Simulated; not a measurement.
# LaTe2 at 2 levels of theory: results, times and hardware

The system is a crystal of composition LaTe2. A relaxation of cell and atoms at the r²SCAN level (12 atoms, 4×8×4 k mesh) finished in 7.1 min, on 4 threads of an Arm Neoverse V2.

Starting cell: 12 atoms, space group Pma2, edges of 9.239, 4.571 and 9.239 Å, angles of 90°, 32.51 Å³ per atom. Relaxations of cell and atoms, computed with an electronic-structure code. Settings: a 4×8×4 k mesh; no spin polarisation.
- PBE (plane waves to 420 eV with PAW): 32 min on 1 thread of an Arm Neoverse V1; relaxed volume 32.22 Å³/atom, no gap
- r²SCAN (plane waves to 500 eV with PAW): 7.1 min on 4 threads of an Arm Neoverse V2; relaxed volume 32.58 Å³/atom, no gap

No ratio is drawn from the two times, since the runs differ in hardware and settings.

The r²SCAN run was launched with `dft run input.yaml --threads 4 --pin off --max-ram 8192MiB --backend cpu --events-out ev --progress --plain --runs-dir out`.

Each time is the wall time of a single run on a shared host, where other jobs can slow it. The times of the program are those of a development build of December 2026. The results hold for the settings shown, and need not be converged.
